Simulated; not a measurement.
# What HF and r²SCAN cost for LiGeO3

LiGeO3 has 5 atoms, and is taken here with a charge of −1 and with spin multiplicity 1. A run at the r²SCAN-D4/def2-SVPD level (119 basis functions) needed 3.3 s, on 2 threads of an Arm Neoverse V2. Every run below took under ten seconds.

Neighbour distances: Ge–O 2.10 to 2.16 Å, Li–Ge 2.48 Å, O–O 1.43 to 1.44 Å, Li–O 2.24 to 2.25 Å. Single points, computed with an electronic-structure code. Hardware for each run: 2 threads of an Arm Neoverse V2.

| Method | Basis | Energy (hartree) | Wall time | Notes |
| --- | --- | --- | --- | --- |
| r²SCAN-D4 | def2-SVPD (119 functions) | −2309.53117 | 3.3 s | no search from other starts |
| HF | STO-3G (38 functions) | −2280.42855 | 0.30 s |  |

No cost ratio is given, since the runs differ in settings.

The r²SCAN-D4/def2-SVPD run was launched with `dft run input.yaml --threads 2 --pin off --max-ram 4350MiB --events-out events.jsonl --progress --plain --runs-dir runs`.

Each time is the wall time of a single run on a host shared with other jobs, which makes it rough. The program was a development build of December 2026, and later builds may differ in speed. Unless noted, its times include a search for a lower state from other starts. Results belong to these settings; their convergence is not shown here.
